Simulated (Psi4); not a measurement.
# CH4FSi at 6 levels of theory: results, times and hardware

CH4FSi (SMILES C[SiH-]F) has 7 atoms, and is taken here with a charge of −1 and with spin multiplicity 3, which need not be its ground state. A run at the HSE06/def2-SVPD level (99 basis functions) needed 61 s in Psi4, on 1 thread of an Intel Xeon 6975P-C (Granite Rapids).

Neighbour distances: Si–F 1.73 Å, Si–C 1.92 Å, Si–H 1.52 Å, C–H 1.09 to 1.10 Å. Single points, run with Psi4 1.11. Settings: unrestricted.

| Method | Basis | Energy (hartree) | Wall time | Hardware | Notes |
| --- | --- | --- | --- | --- | --- |
| revPBE | def2-SVPD (99 functions) | −429.50314 | 44 s | 1 thread, AMD EPYC 7R43 (Zen 3) | also forces |
| r²SCAN | def2-SVPD (99 functions) | −429.51173 | 1.8 min | 1 thread, AMD EPYC 7R43 (Zen 3) |  |
| HF | 3-21G (39 functions) | −426.16468 | 1.7 s | 1 thread, Intel Xeon 6975P-C (Granite Rapids) | also forces |
| B3LYP | 6-31G* (57 functions) | −429.76189 | 14 s | 1 thread, Intel Xeon 6975P-C (Granite Rapids) | Cartesian functions |
| HSE06 | def2-SVPD (99 functions) | −429.36509 | 61 s | 1 thread, Intel Xeon 6975P-C (Granite Rapids) | also forces |
| TPSSh | def2-SVPD (99 functions) | −429.62521 | 80 s | 1 thread, Intel Xeon 6975P-C (Granite Rapids) | also forces |

No ratio to revPBE/def2-SVPD is drawn for the higher levels, since the runs differ in hardware or settings. The highest filled level lies above zero in at least one run, where the extra charge is then held only by the finite basis.

The HSE06/def2-SVPD run was launched with `psi4 --qcschema ch4fsi.json -n 1 --memory 1600MB`.

Times are wall-clock times, each measured once on a host shared with other jobs, which makes it rough. The results hold for the settings shown, and need not be converged.
